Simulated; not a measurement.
# AlNH5O2F at 2 levels of theory: results, times and hardware

AlNH5O2F has 10 atoms, and is taken here as neutral and with spin multiplicity 1. A geometry optimisation at the CAM-B3LYP/def2-SVP level (99 basis functions) finished in 39 s, on 4 threads of an Arm Neoverse N1. Every run below took under a minute.

Neighbour distances at the start: Al–F 1.68 Å, Al–O 1.68 to 1.69 Å, O–H 0.96 Å, N–H 1.02 to 1.04 Å. No bond of normal length joins AlH2O2F and NH3, which come within 2.12 Å. Geometry optimisation, computed with an electronic-structure code. Settings: def2-SVP (99 functions). CAM-B3LYP took 39 s on 4 threads of an Arm Neoverse N1. Result: energy −550.30959 hartree, dipole 3.32 D.

Neighbour distances at the start: Al–F 1.67 Å, Al–O 1.71 to 1.76 Å, O–H 0.97 Å, N–H 1.03 to 1.05 Å. No bond of normal length joins AlH2O2F and NH3, which come within 2.21 Å. Geometry optimisation, computed with an electronic-structure code. Settings: def2-SVP (99 functions). BLYP-D4 took 13 s on 2 threads of an Intel Xeon 6975P-C (Granite Rapids). Result: energy −550.34721 hartree, dipole 3.41 D.

The CAM-B3LYP run was launched with `dft run input.yaml --threads 4 --pin off --max-ram 5120MiB --backend cpu --events-out ev --progress --plain --runs-dir out`.

Times are wall-clock times, each measured once on a host shared with other jobs, which makes it rough. The times of the program are those of a development build of December 2026. Unless noted, its times include a search for a lower state from other starts. Results belong to these settings; their convergence is not shown here.
